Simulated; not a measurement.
What PBE and RPA@PBE cost for LaAl4

LaAl4 has 5 atoms, and is taken here as neutral and with spin multiplicity 2. A run at the RPA@PBE/def2-TZVP level (188 basis functions) finished in 12 s, on 4 threads of an Arm Neoverse V1, building on an earlier run. Every run below took under five minutes.

Neighbour distances: La–Al 2.98 to 3.07 Å, Al–Al 2.59 to 2.60 Å. Single points, run with an electronic-structure code. Settings: def2-TZVP (188 functions); unrestricted; no search from other starts; core potential; started from an earlier run. Each one ran with 4 threads of an Arm Neoverse V1.

Method     Energy (hartree)  Correlation energy (hartree)  Dipole (D)  Wall time  Notes
BLYP-D4    −1001.28724       –                             –           18 s
PBE-D4     −1000.80318       –                             –           13 s
r²SCAN-D4  −1001.20270       –                             –           61 s
PBE0-D4    −1000.84676       –                             5.91        46 s       also forces
MP2        −999.25987        −0.51244                      –           9.0 s      20 frozen orbitals
RPA@PBE    −999.55992        −0.88418                      –           12 s       20 frozen orbitals

No ratio to PBE-D4 is drawn for the higher levels, because of different settings or a start from an earlier run. ⟨S²⟩ of the unrestricted determinant reaches 2.26, against 0.75 for a pure spin state.

The RPA@PBE run was launched with:
    dft run in.yaml --threads 4 --pin off --events-out ev --progress --plain --max-ram 4787MiB

Times are wall-clock times, each measured once on a host shared with other jobs, which makes it rough. The program was a development build of December 2026, and later builds may differ in speed. The results hold for the settings shown, and need not be converged.
